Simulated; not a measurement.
# What PBE and r²SCAN cost for RuGa63O96

The system is a supercell of composition RuGa63O96 with a charge of −1 per cell. A run at the r²SCAN level (160 atoms, 1×1×1 k mesh) needed 7.9 s, on one NVIDIA H100 GPU and 4 threads of an AMD EPYC 7R13 (Zen 3).

Cell: 160 atoms, edges of 12.456, 12.333 and 11.754 Å, angles of 90°, 103.7° and 90°, 10.96 Å³ per atom. Single points with forces, run with an electronic-structure code. Settings: a 1×1×1 k mesh; no spin polarisation. Each one ran with one NVIDIA H100 GPU and 4 threads of an AMD EPYC 7R13 (Zen 3).

| Method | Basis | Gap (eV) | Largest force (eV/Å) | Wall time | Notes |
| --- | --- | --- | --- | --- | --- |
| PBE | PAW (an earlier set), 420 eV | 0.04 | 0.014 | 6.6 s | started from an earlier run |
| r²SCAN | PAW (an earlier set), 500 eV | 0.06 | 0.735 | 7.9 s |  |

No cost ratio is given, since the runs differ in settings.

Each time is the wall time of a single run on a shared host, where other jobs can slow it. Other jobs may have used the GPU too. The times of the program are those of a development build of December 2026. Gaps lie between the cell's highest filled and lowest empty level on the k mesh. The results hold for the settings shown, and need not be converged.
